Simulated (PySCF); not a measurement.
What HF and B3LYP cost for YbOCl

YbOCl has 3 atoms, and is taken here with a charge of −1 and with spin multiplicity 1. A run at the B3LYP level (63 basis functions) finished in 2.4 s in PySCF, on 2 threads of an Intel Xeon Platinum 8488C (Sapphire Rapids), building on an earlier run. Every run below took under ten seconds.

Neighbour distances: Yb–Cl 2.73 Å, Yb–O 2.02 Å. Single points with forces, run with PySCF 2.14.0. Settings: Yb lcecp-0-SVP with ECP60, O def2-SVP, Cl def2-SVP (63 functions); density fitting; 14 f electrons in the core, outside the multiplicity; started from an earlier run. Each run used 2 threads of an Intel Xeon Platinum 8488C (Sapphire Rapids).

Method  Energy (hartree)  HOMO–LUMO gap (eV)  Wall time
HF      −566.78037        6.58                1.3 s
B3LYP   −568.31584        1.88                2.4 s

No cost ratio is given, because of a start from an earlier run. The highest filled level lies above zero in at least one run, where the extra charge is then held only by the finite basis.

The B3LYP run was launched with:
    OMP_NUM_THREADS=2 python run.py

Each time is the wall time of a single run on a shared host, where other jobs can slow it. Results belong to these settings; their convergence is not shown here.
